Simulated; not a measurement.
The cost of calculations on SiPHO

SiPHO has 4 atoms, and is taken here as neutral and with spin multiplicity 1. A run at the CCSDTQ/cc-pVDZ level (55 basis functions) finished in 5.3 min, on one NVIDIA H100 GPU and 2 threads of an AMD EPYC 7R13 (Zen 3).

Neighbour distances: Si–P 2.06 Å, P–O 1.64 Å, O–H 0.96 Å. Single points, computed with an electronic-structure code. Settings: cc-pVDZ (55 functions).

Method    Energy (hartree)  Correlation energy (hartree)  Wall time  Hardware                                            Notes
BLYP      −706.59355        –                             5.0 s      1 thread, AMD EPYC 7R13 (Zen 3)                     unrestricted
PBE       −706.22220        –                             4.7 s      1 thread, AMD EPYC 7R13 (Zen 3)                     unrestricted
r²SCAN    −706.50803        –                             14 s       1 thread, AMD EPYC 7R13 (Zen 3)                     unrestricted
HF        −705.04410        –                             4.4 s      1 thread, AMD EPYC 7R13 (Zen 3)                     unrestricted
B3LYP     −706.63364        –                             2.9 s      1 thread, AMD EPYC 7R13 (Zen 3)                     unrestricted
PBE0      −706.26814        –                             2.9 s      1 thread, AMD EPYC 7R13 (Zen 3)                     unrestricted
ωB97M-V   −706.54252        –                             8.5 s      1 thread, AMD EPYC 7R13 (Zen 3)                     unrestricted
B2PLYP    −706.27923        –                             5.5 s      1 thread, AMD EPYC 7R13 (Zen 3)                     11 frozen orbitals; unrestricted
RPA@PBE   −705.62605        −0.62168                      9.0 s      1 thread, AMD EPYC 7R13 (Zen 3)                     11 frozen orbitals; unrestricted
CCSD(T)   −705.46230        −0.41819                      25 s       1 thread, AMD EPYC 7R13 (Zen 3)                     11 frozen orbitals; unrestricted
CCSDT(Q)  −705.46778        −0.42368                      65 s       1 × NVIDIA H100 + 2 threads, AMD EPYC 7R13 (Zen 3)  11 frozen orbitals; unrestricted
CCSDTQ    −705.46732        −0.42768                      5.3 min    1 × NVIDIA H100 + 2 threads, AMD EPYC 7R13 (Zen 3)  11 frozen orbitals

No ratio to PBE is drawn for the higher levels, because of different hardware or settings or searches for a lower state. ⟨S²⟩ of the unrestricted determinant reaches 0.70, against 0.00 for a pure spin state. CCSDT(Q) lies 5.48 millihartree below CCSD(T). The T1 diagnostic reaches 0.094, so coupled cluster is less dependable here than usual.

The CCSDTQ run was launched with:
    dft run in.yaml --threads 2 --pin off --events-out ev --progress --plain --max-ram 24576MiB --backend cuda --devices 0, --max-vram 18GiB

Each time is the wall time of a single run on a host shared with other jobs, which makes it rough. Other jobs may have used the GPU too. The times of the program are those of a development build of December 2026. Unless noted, its times include a search for a lower state from other starts. Results belong to these settings; their convergence is not shown here.
